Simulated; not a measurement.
# What r²SCAN and PBE0 cost for C6H7NS

C6H7NS (SMILES Nc1ccccc1S) has 15 atoms, and is taken here as neutral and with spin multiplicity 3, which need not be its ground state. A run at the PBE0/def2-SVPD level (223 basis functions) needed 20 s, on 4 threads of an Arm Neoverse V1. Every run below took under a minute.

Neighbour distances include: C–S 1.80 Å, C–N 1.38 Å, C–C 1.39 to 1.42 Å, S–H 1.36 Å. Single point, run with an electronic-structure code. Settings: def2-SVPD (223 functions); unrestricted. PBE0 took 20 s on 4 threads of an Arm Neoverse V1. Result: energy −684.88018 hartree.

Another geometry was used too. Neighbour distances include: C–S 1.79 Å, C–N 1.38 Å, C–C 1.38 to 1.40 Å, S–H 1.33 Å. Single point, run with an electronic-structure code. Settings: def2-SVP (151 functions); unrestricted; no search from other starts. r²SCAN-D4 took 6.0 s on 4 threads of an Arm Neoverse V1. Result: energy −685.13948 hartree.

The PBE0/def2-SVPD run was launched with `dft run input.yaml --threads 4 --pin off --max-ram 7830MiB --events-out events.jsonl --progress --plain --runs-dir runs`.

Each time is the wall time of a single run on a shared host, where other jobs can slow it. The program was a development build of December 2026, and later builds may differ in speed. Unless noted, its times include a search for a lower state from other starts. Results belong to these settings; their convergence is not shown here.
